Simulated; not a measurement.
# How long does CCSD(T) take for C3H6N2?

C3H6N2 (SMILES C=NC(=C)N) has 11 atoms, and is taken here as neutral and with spin multiplicity 1. A run at the CCSD(T)/def2-TZVPP level (239 basis functions) needed 74 s, on 4 threads of an AMD EPYC 7B13 (Zen 3). Every run below took under five minutes.

Neighbour distances: C–N 1.26 to 1.40 Å, C–C 1.34 Å, N–H 1.01 Å, C–H 1.08 to 1.10 Å. Single points, run with an electronic-structure code. Hardware for each run: 4 threads of an AMD EPYC 7B13 (Zen 3).

| Method | Basis | Energy (hartree) | Correlation energy (hartree) | HOMO–LUMO gap (eV) | Dipole (D) | Wall time | Notes |
| --- | --- | --- | --- | --- | --- | --- | --- |
| BLYP-D4 | def2-TZVPP (239 functions) | −227.41140 | – | 2.86 | – | 1.4 s |  |
| revPBE-D4 | def2-TZVPP (239 functions) | −227.43924 | – | 2.90 | – | 1.4 s |  |
| B97M-V | def2-TZVPP (239 functions) | −227.46144 | – | 3.35 | – | 4.4 s |  |
| r²SCAN-D4 | def2-TZVPP (239 functions) | −227.34520 | – | 3.23 | 1.95 | 2.6 s | also forces |
| HSE06-D4 | def2-TZVPP (239 functions) | −227.19845 | – | 4.24 | – | 2.2 s |  |
| LC-ωPBE | def2-TZVPP (239 functions) | −227.32014 | – | 10.00 | – | 1.7 s |  |
| PBE0-D4 | def2-TZVPP (239 functions) | −227.21131 | – | 5.02 | – | 1.8 s |  |
| B2PLYP | def2-TZVPP (239 functions) | −227.28425 | – | – | – | 3.7 s | 5 frozen orbitals |
| MP2 | def2-QZVPP (465 functions) | −227.00172 | −0.95371 | – | – | 17 s | 5 frozen orbitals |
| RPA@PBE | def2-TZVPP (239 functions) | −227.42072 | −1.43515 | – | – | 3.9 s | 5 frozen orbitals |
| CCSD(T) | def2-TZVPP (239 functions) | −227.00390 | −0.96639 | – | – | 74 s | 5 frozen orbitals |

With matching settings and hardware, B2PLYP/def2-TZVPP took about 2.5 times as long as BLYP-D4/def2-TZVPP, RPA@PBE/def2-TZVPP about 2.7 times and CCSD(T)/def2-TZVPP about 51 times. No ratio to BLYP-D4/def2-TZVPP is drawn for r²SCAN-D4/def2-TZVPP or MP2/def2-QZVPP, since the runs differ in settings.

The CCSD(T)/def2-TZVPP run was launched with `dft run in.yaml --threads 4 --pin off --events-out ev --progress --plain --max-ram 10444MiB`.

Times are wall-clock times, each measured once on a shared host, where other jobs can slow it. The program was a development build of December 2026, and later builds may differ in speed. Unless noted, its times include a search for a lower state from other starts. The results hold for the settings shown, and need not be converged.
